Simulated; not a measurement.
# The cost of calculations on GaSiH3O4F2

GaSiH3O4F2 has 11 atoms, and is taken here as neutral and with spin multiplicity 1. A run at the r²SCAN-D4/def2-SVP level (149 basis functions) took 3.9 s, on 2 threads of an Arm Neoverse V2. Every run below took under ten seconds.

Neighbour distances include: Ga–Si 2.73 Å, Ga–O 1.73 to 1.80 Å, Si–F 1.58 to 1.64 Å, Si–O 1.59 Å. Single points, run with an electronic-structure code. Hardware for each run: 2 threads of an Arm Neoverse V2.
- r²SCAN-D4 (def2-SVP, 149 functions; no search from other starts): 3.9 s; energy −2716.06346 hartree, HOMO–LUMO gap 6.48 eV
- HF (STO-3G, 60 functions): 0.48 s; energy −2679.84291 hartree

No ratio is drawn from the two times, since the runs differ in settings.

The r²SCAN-D4/def2-SVP run was launched with `dft run input.yaml --threads 2 --pin off --max-ram 6090MiB --events-out events.jsonl --progress --plain --runs-dir runs`.

Each time is the wall time of a single run on a shared host, where other jobs can slow it. The program was a development build of December 2026, and later builds may differ in speed. Unless noted, its times include a search for a lower state from other starts. Results belong to these settings; their convergence is not shown here.
